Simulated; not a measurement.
# The cost of calculations on C2H4FNaSi

C2H4FNaSi has 9 atoms, and is taken here as neutral and with spin multiplicity 1. A run at the r²SCAN-D4/def2-SVP level (95 basis functions) needed 1.9 s, on 2 threads of an Intel Xeon at 2.7 GHz. Every run below took under ten seconds.

Neighbour distances include: Na–Si 3.23 Å, Si–F 1.67 Å, Si–C 1.74 to 1.90 Å, Na–C 2.28 Å. Single points, computed with an electronic-structure code. Each one ran with 2 threads of an Intel Xeon at 2.7 GHz.
- r²SCAN-D4 (def2-SVP, 95 functions; no search from other starts): 1.9 s; energy −629.81006 hartree
- HF (STO-3G, 37 functions): 0.19 s; energy −620.49925 hartree

No cost ratio is given, since the runs differ in settings.

The r²SCAN-D4/def2-SVP run was launched with `dft run input.yaml --threads 2 --pin off --max-ram 4350MiB --events-out events.jsonl --progress --plain --runs-dir runs`.

Each time is the wall time of a single run on a shared host, where other jobs can slow it. The times of the program are those of a development build of December 2026. Unless noted, its times include a search for a lower state from other starts. Results belong to these settings; their convergence is not shown here.
